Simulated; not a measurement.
The cost of calculations on GaAlGeH

GaAlGeH has 4 atoms, and is taken here as neutral and with spin multiplicity 2. A run at the CCSDT(Q)/cc-pVDZ level (77 basis functions) needed 3.0 min, on 1 thread of an Intel Xeon at 2.6 GHz. Every run below took under five minutes.

Neighbour distances: Ga–Ge 2.50 Å, Al–Ge 2.57 Å, Ga–Al 2.64 Å, Ga–H 1.58 Å. Single points, run with an electronic-structure code. Settings: cc-pVDZ (77 functions). Hardware for each run: 1 thread of an Intel Xeon at 2.6 GHz.

Method          Energy (hartree)  Correlation energy (hartree)  Dipole (D)  Wall time  Notes
BLYP            −4244.91758       –                             –           20 s       unrestricted
PBE             −4244.04619       –                             –           19 s       unrestricted
r²SCAN          −4244.72804       –                             1.07        73 s       unrestricted; also forces
HF              −4241.00679       –                             –           31 s       unrestricted
B3LYP           −4244.89567       –                             –           41 s       unrestricted
HSE06           −4244.14870       –                             –           48 s       unrestricted
ωB97M-V         −4244.54105       –                             1.33        49 s       unrestricted; also forces
B2PLYP          −4243.82257       –                             –           32 s       33 frozen orbitals; unrestricted
RPA@PBE         −4241.32290       −0.36944                      –           29 s       33 frozen orbitals; unrestricted
SC-NEVPT2(9,9)  −4241.19774       –                             –           93 s       frozen core; restricted open-shell
CCSD(T)         −4241.23654       −0.24611                      –           1.8 min    33 frozen orbitals; restricted open-shell; also forces
CCSDT(Q)        −4241.23976       −0.24933                      –           3.0 min    33 frozen orbitals; restricted open-shell

No ratio to PBE is drawn for the higher levels, because of different settings or searches for a lower state. ⟨S²⟩ of the unrestricted determinant reaches 1.69, against 0.75 for a pure spin state. CCSDT(Q) lies 3.22 millihartree below CCSD(T).

The CCSDT(Q) run was launched with:
    dft run in.yaml --threads 1 --pin off --events-out ev --progress --plain --max-ram 2393MiB

Each time is the wall time of a single run on a shared host, where other jobs can slow it. The program was a development build of December 2026, and later builds may differ in speed. Unless noted, its times include a search for a lower state from other starts. The results hold for the settings shown, and need not be converged.
